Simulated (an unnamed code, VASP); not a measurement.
# GeP2 at 2 levels of theory: results, times and hardware

The system is a crystal of composition GeP2. A relaxation of cell and atoms at the r²SCAN level (3 atoms, 6×6×6 k mesh) finished in 6.5 min in VASP, with 1 MPI rank on an Intel Xeon Platinum 8488C (Sapphire Rapids).

Starting cell: 3 atoms, space group P6/mmm, edges of 4.058, 4.058 and 3.579 Å, angles of 90°, 90° and 120°, 17.02 Å³ per atom. Relaxation of cell and atoms, computed with VASP 6.6.1. Settings: plane waves to 600 eV with PAW (Ge_d, P); a 6×6×6 k mesh; no spin polarisation. r²SCAN took 6.5 min with 1 MPI rank on an Intel Xeon Platinum 8488C (Sapphire Rapids). Result: relaxed volume 16.95 Å³/atom, no gap.

The time of r²SCAN includes a first step with PBE, which took 16 s.

Starting cell: 3 atoms, space group P6/mmm, edges of 4.191, 4.191 and 3.357 Å, angles of 90°, 90° and 120°, 17.02 Å³ per atom. Relaxation of cell and atoms, computed with the unnamed code. Further output: fields on a grid. Settings: plane waves to 420 eV with PAW; a 12×12×14 k mesh; no spin polarisation; PBE on 1 thread of an Arm Neoverse V1. Result: relaxed volume 17.03 Å³/atom, no gap.

Each step of the r²SCAN run was launched with `mpirun -np 1 vasp_std > vasp.out`.

Each time is the wall time of a single run on a host shared with other jobs, which makes it rough. The results hold for the settings shown, and need not be converged.
